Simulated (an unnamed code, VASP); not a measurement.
# Nb2SnAs4 at 2 levels of theory: results, times and hardware

The system is a crystal of composition Nb2SnAs4. A relaxation of cell and atoms at the r²SCAN+rVV10 level (7 atoms, 4×4×6 k mesh) needed 2.3 min in the unnamed code, on 4 threads of an Arm Neoverse V1.

Starting cell: 7 atoms, space group Cmmm, edges of 6.398, 6.398 and 3.720 Å, angles of 90°, 90° and 113.7°, 19.92 Å³ per atom. Relaxation of cell and atoms, run with the unnamed code. Further output: fields on a grid. Settings: plane waves to 500 eV with PAW; a 4×4×6 k mesh; no spin polarisation. r²SCAN+rVV10 took 2.3 min on 4 threads of an Arm Neoverse V1. Result: relaxed volume 20.66 Å³/atom, no gap.

The cell is the same as at the start above. Single point with forces, stress and fields on a grid, run with VASP 6.6.1. Settings: plane waves to 500 eV with PAW (As, Nb_sv, Sn_d); a 4×4×6 k mesh; no spin polarisation; PBEsol with 1 MPI rank on an AMD EPYC (Zen 5). Result: no gap, pressure 0.2 GPa, largest force 0.011 eV/Å.

The r²SCAN+rVV10 run was launched with `dft run input.yaml --threads 4 --pin off --max-ram 4608MiB --backend cpu --events-out ev --progress --plain --runs-dir out`.

Times are wall-clock times, each measured once on a host shared with other jobs, which makes it rough. The unnamed code was a development build of December 2026, and later builds may differ in speed. The results hold for the settings shown, and need not be converged.
